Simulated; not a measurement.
# What r²SCAN and PBE0 cost for GaBNF

GaBNF (SMILES FB=[N][Ga]) has 4 atoms, and is taken here as neutral and with spin multiplicity 3, which need not be its ground state. A run at the PBE0/def2-TZVPD level (168 basis functions) needed 49 s, on 1 thread of an Intel Xeon at 2.5 GHz (Skylake/Cascade Lake). Every run below took under a minute.

Neighbour distances: Ga–N 1.86 Å, B–F 1.29 Å, B–N 1.27 Å. Single point, run with an electronic-structure code. Settings: def2-TZVPD (168 functions); unrestricted. PBE0 took 49 s on 1 thread of an Intel Xeon at 2.5 GHz (Skylake/Cascade Lake). Result: energy −2103.88789 hartree.

Another geometry was used too. Neighbour distances: Ga–N 1.90 Å, B–F 1.30 Å, B–N 1.27 Å. Single point, computed with an electronic-structure code. Settings: def2-SVP (74 functions); unrestricted; no search from other starts. r²SCAN-D4 took 59 s on 1 thread of an Intel Xeon at 2.5 GHz (Skylake/Cascade Lake). Result: energy −2103.77811 hartree.

The PBE0/def2-TZVPD run was launched with `dft run input.yaml --threads 1 --pin off --max-ram 2610MiB --events-out events.jsonl --progress --plain --runs-dir runs`.

Times are wall-clock times, each measured once on a host shared with other jobs, which makes it rough. The times of the program are those of a development build of December 2026. Unless noted, its times include a search for a lower state from other starts. The results hold for the settings shown, and need not be converged.
